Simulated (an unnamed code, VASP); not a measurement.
# The cost of calculations on CdBiSe2I

The system is a crystal of composition CdBiSe2I. A run at the HSE06 level (10 atoms, 3×2×1 k mesh) took 12 min in VASP, with 1 MPI rank on an Intel Xeon Platinum 8375C (Ice Lake).

Starting cell: 10 atoms, space group C2/m, edges of 4.256, 7.253 and 10.349 Å, angles of 89.2°, 90° and 107.1°, 30.54 Å³ per atom. Relaxation of the atoms, run with the unnamed code. Further output: DOS, populations and fields on a grid. Settings: plane waves to 500 eV with PAW; a 5×5×2 k mesh; no spin polarisation; started from an earlier run; r²SCAN on 2 threads of an Arm Neoverse V1. Result: gap 1.68 eV.

Another cell: 10 atoms, space group C2/m, edges of 4.152, 7.075 and 10.095 Å, angles of 89.2°, 90° and 107.1°, 28.34 Å³ per atom. Single point with forces and stress, computed with VASP 6.6.1. Settings: plane waves to 400 eV with PAW (Bi_d, Cd, I, Se); a 3×2×1 k mesh; no spin polarisation; symmetry off. HSE06 (PRECFOCK = Fast) took 12 min with 1 MPI rank on an Intel Xeon Platinum 8375C (Ice Lake). Result: gap 2.12 eV, pressure 1.9 GPa, largest force 0.345 eV/Å.

The time of HSE06 includes a first step with PBE, which took 45 s.

Each step of the HSE06 run was launched with `mpirun -np 1 vasp_std > vasp.out`.

Times are wall-clock times, each measured once on a host shared with other jobs, which makes it rough. The unnamed code was a development build of December 2026. Gaps are read on the k mesh, which can miss the band edges. Results belong to these settings; their convergence is not shown here.
